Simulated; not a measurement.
The cost of calculations on C3H8BCl

C3H8BCl (SMILES BC(C)CCl) has 13 atoms, and is taken here as neutral and with spin multiplicity 1. A run at the CCSD(T)/def2-SVP level (114 basis functions) finished in 7.8 s, on 2 threads of an Intel Xeon 6975P-C (Granite Rapids). Every run below took under ten seconds.

Neighbour distances include: C–Cl 1.82 Å, C–C 1.52 to 1.53 Å, B–C 1.57 Å, C–H 1.10 to 1.12 Å. Single points, computed with an electronic-structure code. Each run used 2 threads of an Intel Xeon 6975P-C (Granite Rapids).

Method   Basis                       Energy (hartree)  Correlation energy (hartree)  Wall time  Notes
MP2      def2-TZVPP (278 functions)  −603.30614        −0.81630                      7.2 s      9 frozen orbitals
CCSD(T)  def2-SVP (114 functions)    −602.91184        −0.73476                      7.8 s      9 frozen orbitals

No ratio is drawn from the two times, since the runs differ in settings.

Another geometry was used too. Neighbour distances include: C–Cl 1.79 Å, C–C 1.53 Å, B–C 1.58 Å, C–H 1.09 to 1.10 Å. Single point, computed with an electronic-structure code. Settings: def2-SVP (114 functions); no search from other starts. r²SCAN-D4 took 1.2 s on 2 threads of an Intel Xeon 6975P-C (Granite Rapids). Result: energy −603.78012 hartree, HOMO–LUMO gap 5.04 eV.

The CCSD(T)/def2-SVP run was launched with:
    dft run input.yaml --threads 2 --pin off --max-ram 5220MiB --events-out events.jsonl --progress --plain --runs-dir runs

Each time is the wall time of a single run on a host shared with other jobs, which makes it rough. The times of the program are those of a development build of December 2026. Unless noted, its times include a search for a lower state from other starts. The results hold for the settings shown, and need not be converged.
